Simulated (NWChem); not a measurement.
# C2H2BrS at 4 levels of theory: results, times and hardware

C2H2BrS (SMILES [S-]C=CBr) has 6 atoms, and is taken here with a charge of −1 and with spin multiplicity 1. A run at the PBE0/def2-SVP level (88 basis functions) took 38 s in NWChem, on 1 thread of an Intel Xeon 6975P-C (Granite Rapids). Every run below took under a minute.

Neighbour distances: C–Br 1.91 Å, C–S 1.69 Å, C–C 1.34 Å, C–H 1.08 to 1.09 Å. Single points with forces, run with NWChem 7.3.0.
- SVWN5 (6-31G*, 82 functions): 32 s on 1 thread of an Intel Xeon Platinum 8375C (Ice Lake); energy −3043.81905 hartree, HOMO–LUMO gap 3.19 eV
- HF (3-21G, 57 functions): 5.1 s on 1 thread of an Intel Xeon Platinum 8375C (Ice Lake); energy −3032.08141 hartree, HOMO–LUMO gap 12.02 eV
- B3LYP (6-31G*, 82 functions): 47 s on 1 thread of an Intel Xeon Platinum 8375C (Ice Lake); energy −3049.49286 hartree, HOMO–LUMO gap 4.81 eV
- PBE0 (def2-SVP, 88 functions): 38 s on 1 thread of an Intel Xeon 6975P-C (Granite Rapids); energy −3048.75152 hartree, HOMO–LUMO gap 5.51 eV

On like hardware and at like settings, B3LYP/6-31G* took about 1.5 times as long as SVWN5/6-31G*. No ratio to SVWN5/6-31G* is drawn for PBE0/def2-SVP, since the runs differ in hardware and settings. The highest filled level lies above zero in at least one run, where the extra charge is then held only by the finite basis.

The PBE0/def2-SVP run was launched with `nwchem work.nw > work.out`.

Each time is the wall time of a single run on a shared host, where other jobs can slow it. Results belong to these settings; their convergence is not shown here.
